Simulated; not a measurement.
# The cost of calculations on GeHOCl

GeHOCl has 4 atoms, and is taken here as neutral and with spin multiplicity 1. A run at the CCSD(T)/def2-TZVPP level (135 basis functions) needed 8.5 s, on 4 threads of an Intel Xeon Platinum 8259CL (Cascade Lake). Every run below took under ten seconds.

Neighbour distances: Ge–Cl 2.21 Å, Ge–O 1.77 Å, O–H 0.96 Å. The geometry need not be a minimum. Single points, computed with an electronic-structure code. Each run used 4 threads of an Intel Xeon Platinum 8259CL (Cascade Lake).

| Method | Basis | Energy (hartree) | Correlation energy (hartree) | HOMO–LUMO gap (eV) | Wall time | Notes |
| --- | --- | --- | --- | --- | --- | --- |
| LDA | def2-TZVPP (135 functions) | −2607.97634 | – | – | 0.55 s |  |
| PBE-D4 | def2-TZVPP (135 functions) | −2612.58137 | – | – | 0.75 s |  |
| B97M-V | def2-TZVPP (135 functions) | −2612.61945 | – | – | 2.9 s |  |
| r²SCAN-D4 | def2-TZVPP (135 functions) | −2613.07782 | – | – | 1.4 s |  |
| B3LYP-D4 | def2-TZVPP (135 functions) | −2613.22291 | – | – | 1.3 s |  |
| PBE0-D4 | def2-TZVPP (135 functions) | −2612.66250 | – | 5.73 | 1.1 s |  |
| ωB97M-V | def2-TZVPP (135 functions) | −2612.99953 | – | – | 3.0 s |  |
| PBE-QIDH | def2-TZVPP (135 functions) | −2612.23369 | – | – | 2.2 s | 15 frozen orbitals |
| MP2 | def2-QZVPP (246 functions) | −2611.45738 | −0.96335 | – | 5.5 s | 15 frozen orbitals |
| RPA@PBE | def2-TZVPP (135 functions) | −2611.40195 | −1.01987 | – | 2.4 s | 15 frozen orbitals |
| CCSD(T) | def2-TZVPP (135 functions) | −2611.13704 | −0.70159 | – | 8.5 s | 15 frozen orbitals |

At the same numerical settings on the same kind of machine, PBE-QIDH/def2-TZVPP took about 0.76 times as long as B97M-V/def2-TZVPP, RPA@PBE/def2-TZVPP about 0.84 times and CCSD(T)/def2-TZVPP about 3.0 times. A ratio under one can come from fewer iterations or a quieter host. No ratio to B97M-V/def2-TZVPP is drawn for MP2/def2-QZVPP, since the runs differ in settings.

The CCSD(T)/def2-TZVPP run was launched with `dft run in.yaml --threads 4 --pin off --events-out ev --progress --plain --max-ram 9574MiB`.

Times are wall-clock times, each measured once on a host shared with other jobs, which makes it rough. The program was a development build of December 2026, and later builds may differ in speed. Unless noted, its times include a search for a lower state from other starts. Results belong to these settings; their convergence is not shown here.
